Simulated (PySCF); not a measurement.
Timings for C6H6N2O2: HCTH407 and PBE0

C6H6N2O2 (SMILES COC(C#N)c1cnoc1) has 16 atoms, and is taken here as neutral and with spin multiplicity 1. An NMR calculation at the PBE0/pcSseg-1 level (200 basis functions) took 34 s in PySCF, on 1 thread of an Arm Neoverse V1.

Neighbour distances include: N–O 1.35 Å, C–O 1.33 to 1.41 Å, C–N 1.14 to 1.30 Å, C–C 1.37 to 1.50 Å. NMR calculations, run with PySCF 2.14.0 (with in-house routines). Settings: pcSseg-1 (200 functions); density fitting. Each one ran with 1 thread of an Arm Neoverse V1.

Method   Mean C shielding (ppm)  Mean H shielding (ppm)  HOMO–LUMO gap (eV)  Wall time  Notes
HCTH407  73.6                    26.14                   5.17                45 s
PBE0     72.6                    26.14                   7.33                34 s       also field gradients

No ratio is drawn from the two times, since the runs differ in settings.

Each time is the wall time of a single run on a host shared with other jobs, which makes it rough. The results hold for the settings shown, and need not be converged.
